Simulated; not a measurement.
# The cost of calculations on C2H7BrSi

C2H7BrSi has 11 atoms, and is taken here as neutral and with spin multiplicity 3, which need not be its ground state. A run at the PBE0-D4/def2-TZVP level (189 basis functions) needed 15 s, on 4 threads of an Intel Xeon at 2.7 GHz.

Neighbour distances: Si–Br 2.25 Å, Si–C 1.87 Å, Si–H 1.49 Å, C–H 1.10 Å. Single points, computed with an electronic-structure code. Settings: def2-TZVP (189 functions); unrestricted; no search from other starts. Each one ran with 4 threads of an Intel Xeon at 2.7 GHz.

| Method | Energy (hartree) | Wall time | Notes |
| --- | --- | --- | --- |
| PBE-D4 | −2943.30203 | 6.5 s | started from an earlier run |
| r²SCAN-D4 | −2943.85107 | 13 s | started from an earlier run |
| PBE0-D4 | −2943.42487 | 15 s |  |

No ratio to PBE-D4 is drawn for r²SCAN-D4 or PBE0-D4, because of different settings or a start from an earlier run.

The PBE0-D4 run was launched with `dft run in.yaml --threads 4 --pin off --events-out ev --progress --plain --max-ram 3916MiB`.

Times are wall-clock times, each measured once on a shared host, where other jobs can slow it. The program was a development build of December 2026, and later builds may differ in speed. The results hold for the settings shown, and need not be converged.
